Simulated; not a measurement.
# How long does CCSD(T) take for AlSiNH4?

AlSiNH4 has 7 atoms, and is taken here as neutral and with spin multiplicity 1. A run at the CCSD(T)/def2-TZVPP level (171 basis functions) needed 16 s, on 2 threads of an Intel Xeon Platinum 8259CL (Cascade Lake). Every run below took under a minute.

Neighbour distances include: Si–N 1.73 Å, Al–N 1.80 Å, Si–H 1.54 Å, Al–H 1.58 Å. Single points, computed with an electronic-structure code. Settings: def2-TZVPP (171 functions). Hardware for each run: 2 threads of an Intel Xeon Platinum 8259CL (Cascade Lake).
- PBE-D4: 1.8 s; energy −588.75811 hartree
- r²SCAN-D4: 3.8 s; energy −589.02468 hartree
- B3LYP-D4: 2.4 s; energy −589.17438 hartree
- PBE0-D4: 3.0 s; energy −588.81118 hartree, HOMO–LUMO gap 4.44 eV
- ωB97M-V: 7.0 s; energy −589.05483 hartree
- CCSD(T) (11 frozen orbitals): 16 s; energy −588.12498 hartree, correlation energy −0.45072 hartree

With matching settings and hardware, r²SCAN-D4 took about 2.1 times as long as PBE-D4, ωB97M-V about 3.9 times and CCSD(T) about 8.6 times.

The CCSD(T) run was launched with `dft run in.yaml --threads 2 --pin off --events-out ev --progress --plain --max-ram 4352MiB`.

Times are wall-clock times, each measured once on a host shared with other jobs, which makes it rough. The times of the program are those of a development build of December 2026. Unless noted, its times include a search for a lower state from other starts. Results belong to these settings; their convergence is not shown here.
